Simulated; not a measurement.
# SnNH2Cl at 8 levels of theory: results, times and hardware

SnNH2Cl has 5 atoms, and is taken here with a charge of +1 and with spin multiplicity 2. A run at the CCSD(T)/def2-TZVPP level (151 basis functions) needed 84 s, on 4 threads of an Arm Neoverse V1.

Neighbour distances: Sn–Cl 2.39 Å, Sn–N 2.00 Å, N–H 1.01 Å. Single points, computed with an electronic-structure code. Settings: unrestricted; core potential. Hardware for each run: 4 threads of an Arm Neoverse V1.

| Method | Basis | Energy (hartree) | Correlation energy (hartree) | Wall time | Notes |
| --- | --- | --- | --- | --- | --- |
| PBE-D4 | def2-TZVPP (151 functions) | −729.98181 | – | 6.0 s |  |
| r²SCAN-D4 | def2-TZVPP (151 functions) | −730.24774 | – | 17 s |  |
| B3LYP-D4 | def2-TZVPP (151 functions) | −730.32218 | – | 11 s |  |
| PBE0-D4 | def2-TZVPP (151 functions) | −730.01616 | – | 13 s |  |
| ωB97M-V | def2-TZVPP (151 functions) | −730.12588 | – | 28 s |  |
| B2PLYP | def2-TZVPP (151 functions) | −729.83957 | – | 16 s | 10 frozen orbitals |
| MP2 | def2-QZVPP (269 functions) | −729.19301 | −0.89784 | 43 s | 10 frozen orbitals |
| CCSD(T) | def2-TZVPP (151 functions) | −728.97796 | −0.70039 | 84 s | 10 frozen orbitals |

No ratio to PBE-D4/def2-TZVPP is drawn for the higher levels, because of different settings or searches for a lower state.

The CCSD(T)/def2-TZVPP run was launched with `dft run in.yaml --threads 4 --pin off --events-out ev --progress --plain --max-ram 10444MiB`.

Each time is the wall time of a single run on a host shared with other jobs, which makes it rough. The program was a development build of December 2026, and later builds may differ in speed. Unless noted, its times include a search for a lower state from other starts. The results hold for the settings shown, and need not be converged.
